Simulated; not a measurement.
# The cost of calculations on La2S3

The system is a crystal of composition La2S3. A run at the HSE06 level (5 atoms, 6×6×4 k mesh) finished in 2.8 min, on 1 thread of an Intel Xeon 6975P-C (Granite Rapids). Every run below took under five minutes.

Cell: 5 atoms, space group P-3m1, edges of 4.656, 4.656 and 7.157 Å, angles of 90°, 90° and 120°, 26.88 Å³ per atom. Single points, run with an electronic-structure code. Settings: a 6×6×4 k mesh; no spin polarisation. Each run used 1 thread of an Intel Xeon 6975P-C (Granite Rapids).
- PBE (plane waves to 420 eV with PAW; started from an earlier run; also analysis of states): 4.5 s; gap 2.26 eV
- r²SCAN (plane waves to 500 eV with PAW; also forces and stress): 7.7 s; gap 2.64 eV, pressure 0.1 GPa, largest force 0.010 eV/Å
- HSE06 (plane waves to 420 eV with PAW; also forces, stress, DOS, populations and fields on a grid): 2.8 min; gap 3.15 eV, pressure −0.5 GPa, largest force 0.081 eV/Å

No ratio to PBE is drawn for r²SCAN or HSE06, since the runs differ in settings. From PBE to HSE06 the gap goes from 2.26 to 3.15 eV.

The HSE06 run was launched with `dft run input.yaml --threads 1 --pin off --max-ram 2560MiB --backend cpu --events-out ev --progress --plain --runs-dir out`.

Each time is the wall time of a single run on a shared host, where other jobs can slow it. The times of the program are those of a development build of December 2026. Gaps are read on the k mesh, which can miss the band edges. Results belong to these settings; their convergence is not shown here.
